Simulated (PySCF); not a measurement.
# C2CeO4 at 2 levels of theory: results, times and hardware

C2CeO4 has 7 atoms, and is taken here with a charge of +2 and with spin multiplicity 1. A run at the B3LYP level (114 basis functions) took 8.1 s in PySCF, on 2 threads of an Arm Neoverse V1, building on an earlier run. Every run below took under ten seconds.

Neighbour distances: Ce–O 1.95 Å, Ce–C 3.03 Å, C–O 1.15 to 1.47 Å, C–C 1.56 Å. Single points with forces, computed with PySCF 2.14.0. Settings: Ce lcecp-2-SVP with ECP46, O def2-SVP, C def2-SVP (114 functions); density fitting; started from an earlier run. Each one ran with 2 threads of an Arm Neoverse V1.
- BLYP: 9.1 s; energy −414.66411 hartree, HOMO–LUMO gap 2.33 eV
- B3LYP: 8.1 s; energy −414.72149 hartree, HOMO–LUMO gap 3.90 eV

No ratio is drawn from the two times, because of a start from an earlier run.

The B3LYP run was launched with `OMP_NUM_THREADS=2 python run.py`.

Each time is the wall time of a single run on a host shared with other jobs, which makes it rough. Results belong to these settings; their convergence is not shown here.
